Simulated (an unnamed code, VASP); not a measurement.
The cost of calculations on B6P6

The system is an interface cell of composition B6P6. A relaxation of the atoms and part of the cell at the r²SCAN level (12 atoms, 12×12×2 k mesh) finished in 59 s in the unnamed code, on 4 threads of an Intel Xeon Platinum 8488C (Sapphire Rapids).

Starting cell: 12 atoms, edges of 3.208, 3.208 and 15.714 Å, angles of 90°, 90° and 120°. Relaxation of the atoms and part of the cell, run with the unnamed code. Further output: fields on a grid. Settings: plane waves to 500 eV with PAW (an earlier set); a 12×12×2 k mesh; no spin polarisation. r²SCAN took 59 s on 4 threads of an Intel Xeon Platinum 8488C (Sapphire Rapids). Result: gap 1.54 eV.

Another structure of this composition: 12 atoms, edges of 3.216, 3.216 and 15.766 Å, angles of 90°, 90° and 120°. Single point with forces and stress, run with VASP 6.6.1. Settings: plane waves to 520 eV with PAW (B, P); a 12×12×2 k mesh; no spin polarisation; PBE. Result: no gap, largest force 0.019 eV/Å.

The r²SCAN run was launched with:
    dft run input.yaml --threads 4 --pin off --max-ram 12288MiB --backend cpu --events-out ev --progress --plain --runs-dir out

Times are wall-clock times, each measured once on a host shared with other jobs, which makes it rough. The times of the unnamed code are those of a development build of December 2026. Gaps lie between the cell's highest filled and lowest empty level on the k mesh. The results hold for the settings shown, and need not be converged.
